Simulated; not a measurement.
# How long does PBE0 take for ZnSnN2?

The system is a periodic cell of composition ZnSnN2. A run at the PBE0 level (32 atoms, 2×2×2 k mesh) took 8.1 min, on 8 threads of an Arm Neoverse V1.

Cell: 32 atoms, space group P1, edges of 11.681, 6.758 and 5.483 Å, angles of 90°, 90° and 90.1°, 13.53 Å³ per atom. Single points, run with an electronic-structure code. Settings: plane waves to 420 eV with PAW; no spin polarisation.
- PBE (3×5×6 mesh): 44 s on 8 threads of an Intel Xeon Platinum 8375C (Ice Lake); gap 0.06 eV
- PBE0 (2×2×2 mesh; also fields on a grid): 8.1 min on 8 threads of an Arm Neoverse V1; gap 0.69 eV

No cost ratio is given, since the runs differ in hardware and settings.

The PBE0 run was launched with `dft run input.yaml --threads 8 --pin off --max-ram 49152MiB --backend cpu --events-out ev --progress --plain --runs-dir out`.

Each time is the wall time of a single run on a shared host, where other jobs can slow it. The program was a development build of December 2026, and later builds may differ in speed. Gaps are read on the k mesh, which can miss the band edges. Results belong to these settings; their convergence is not shown here.
